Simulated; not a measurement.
# How long does r²SCAN take for Bi2Se3?

The system is a crystal of composition Bi2Se3. A run at the r²SCAN level (5 atoms, 12×12×4 k mesh) finished in 84 s, on 1 thread of an Arm Neoverse V1. Every run below took under ten minutes.

Starting cell: 5 atoms, space group P3m1, edges of 4.136, 4.136 and 10.670 Å, angles of 90°, 90° and 120°, 31.61 Å³ per atom. Relaxation of cell and atoms, computed with an electronic-structure code. Settings: plane waves to 420 eV with PAW; a 12×12×4 k mesh; no spin polarisation. PBE took 5.0 min on 1 thread of an Arm Neoverse V1. Result: relaxed volume 31.98 Å³/atom, gap 0.79 eV.

Another cell: 5 atoms, space group P3m1, edges of 4.134, 4.134 and 10.807 Å, angles of 90°, 90° and 120°, 31.98 Å³ per atom. Single point with forces and stress, run with an electronic-structure code. Settings: plane waves to 500 eV with PAW; a 12×12×4 k mesh; no spin polarisation. r²SCAN took 84 s on 1 thread of an Arm Neoverse V1. Result: gap 1.11 eV, pressure −1.2 GPa, largest force 0.178 eV/Å.

The r²SCAN run was launched with `dft run input.yaml --threads 1 --pin off --max-ram 2560MiB --backend cpu --events-out ev --progress --plain --runs-dir out`.

Each time is the wall time of a single run on a shared host, where other jobs can slow it. The times of the program are those of a development build of December 2026. Gaps are read on the k mesh, which can miss the band edges. Results belong to these settings; their convergence is not shown here.
